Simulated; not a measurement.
# Timings for CH5BSn: PBE, CCSD(T) and more

CH5BSn has 8 atoms, and is taken here as neutral and with spin multiplicity 1. A run at the CCSD(T)/def2-TZVPP level (182 basis functions) needed 65 s, on 2 threads of an Arm Neoverse V1. Every run below took under five minutes.

Neighbour distances include: B–Sn 2.15 Å, B–C 1.62 Å, Sn–H 2.00 Å, C–H 1.09 to 1.11 Å. Single points, computed with an electronic-structure code. Settings: def2-TZVPP (182 functions); core potential. Each run used 2 threads of an Arm Neoverse V1.

| Method | Energy (hartree) | Correlation energy (hartree) | HOMO–LUMO gap (eV) | Wall time | Notes |
| --- | --- | --- | --- | --- | --- |
| PBE-D4 | −280.14567 | – | – | 2.7 s |  |
| r²SCAN-D4 | −280.28011 | – | – | 4.6 s |  |
| B3LYP-D4 | −280.33915 | – | – | 2.6 s |  |
| PBE0-D4 | −280.16638 | – | 3.04 | 2.9 s |  |
| ωB97M-V | −280.14817 | – | – | 9.5 s |  |
| CCSD(T) | −279.43819 | −0.65934 | – | 65 s | 6 frozen orbitals |

With matching settings and hardware, r²SCAN-D4 took about 1.7 times as long as PBE-D4, ωB97M-V about 3.5 times and CCSD(T) about 24 times.

The CCSD(T) run was launched with `dft run in.yaml --threads 2 --pin off --events-out ev --progress --plain --max-ram 4352MiB`.

Times are wall-clock times, each measured once on a shared host, where other jobs can slow it. The program was a development build of December 2026, and later builds may differ in speed. Unless noted, its times include a search for a lower state from other starts. Results belong to these settings; their convergence is not shown here.
